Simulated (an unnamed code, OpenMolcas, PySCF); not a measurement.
# SiH2S at 16 levels of theory: results, times and hardware

SiH2S has 4 atoms, and is taken here with a charge of +1 and with spin multiplicity 2. A run at the full CI/STO-3G level (20 basis functions) finished in 0.72 s in the unnamed code, on 1 thread of an AMD EPYC 7R43 (Zen 3).

Neighbour distances: Si–S 2.12 Å, S–H 1.35 Å, Si–H 1.52 Å. Single points, run with the unnamed code. Settings: STO-3G (20 functions); unrestricted. Each run used 1 thread of an AMD EPYC 7R43 (Zen 3).

| Method | Energy (hartree) | Correlation energy (hartree) | Wall time | Notes |
| --- | --- | --- | --- | --- |
| PBE | −680.48673 | – | 1.5 s |  |
| revPBE | −680.70158 | – | 1.6 s |  |
| r²SCAN | −680.79331 | – | 4.2 s |  |
| HF | −679.68809 | – | 0.26 s |  |
| B3LYP | −680.83214 | – | 2.1 s |  |
| PBE0 | −680.57967 | – | 2.0 s |  |
| ωB97M-V | −680.88507 | – | 21 s |  |
| B2PLYP | −680.53476 | – | 2.3 s | 10 frozen orbitals |
| MP2 | −679.75229 | −0.06420 | 0.34 s | 10 frozen orbitals |
| RPA@PBE | −679.83572 | −0.17207 | 2.4 s | 10 frozen orbitals |
| CCSD(T) | −679.78610 | −0.09801 | 0.44 s | 10 frozen orbitals |
| CCSDT | −679.78813 | −0.10004 | 0.91 s | 10 frozen orbitals |
| CCSDT(Q) | −679.78828 | −0.10019 | 0.95 s | 10 frozen orbitals |
| CCSDTQ | −679.78799 | −0.09989 | 21 s | 10 frozen orbitals |
| full CI | −679.78793 | – | 0.72 s | 10 frozen orbitals |

No ratio to PBE is drawn for the higher levels, because of different settings or searches for a lower state. CCSDTQ lies 1.89 millihartree below CCSD(T). The T1 diagnostic reaches 0.050, so coupled cluster is less dependable here than usual.

The geometry is the same as above. Single points, computed with PySCF 2.14.0. Settings: STO-6G (20 functions); unrestricted. Each one ran with 1 thread of an Intel Xeon Platinum 8259CL (Cascade Lake).

| Method | Energy (hartree) | Correlation energy (hartree) | Notes |
| --- | --- | --- | --- |
| PBE | −685.80529 | – |  |
| r²SCAN | −686.11572 | – |  |
| PBE0 | −685.88647 | – |  |
| B2PLYP | −685.83811 | – | 10 frozen orbitals |
| MP2 | −685.03107 | −0.06463 | 10 frozen orbitals |
| CISD | −685.05572 | −0.08929 | 10 frozen orbitals |
| CCSD(T) | −685.06507 | −0.09864 | 10 frozen orbitals |
| CCSDT | −685.06712 | −0.10068 | 10 frozen orbitals |

CCSDT lies 2.05 millihartree below CCSD(T). The T1 diagnostic reaches 0.050, so coupled cluster is less dependable here than usual.

The geometry is the same as above. Single points, run with OpenMolcas 26.06. Settings: STO-3G (20 functions). Each run used 1 thread of an Arm Neoverse V1.

| Method | Energy (hartree) | Notes |
| --- | --- | --- |
| PBE | −680.48673 | unrestricted |
| r²SCAN | −680.79336 | unrestricted |
| HF | −679.68809 | unrestricted |
| B3LYP | −680.83214 | unrestricted |
| CCSD(T) | −679.78630 | 10 frozen orbitals; restricted open-shell |

The full CI/STO-3G run was launched with `dft run in.yaml --threads 1 --pin off --max-ram 2610MiB --events-out events.jsonl --progress --plain --runs-dir runs`.

Times are wall-clock times, each measured once on a shared host, where other jobs can slow it. The times of the unnamed code are those of a development build of December 2026. Unless noted, its times include a search for a lower state from other starts. Results belong to these settings; their convergence is not shown here.
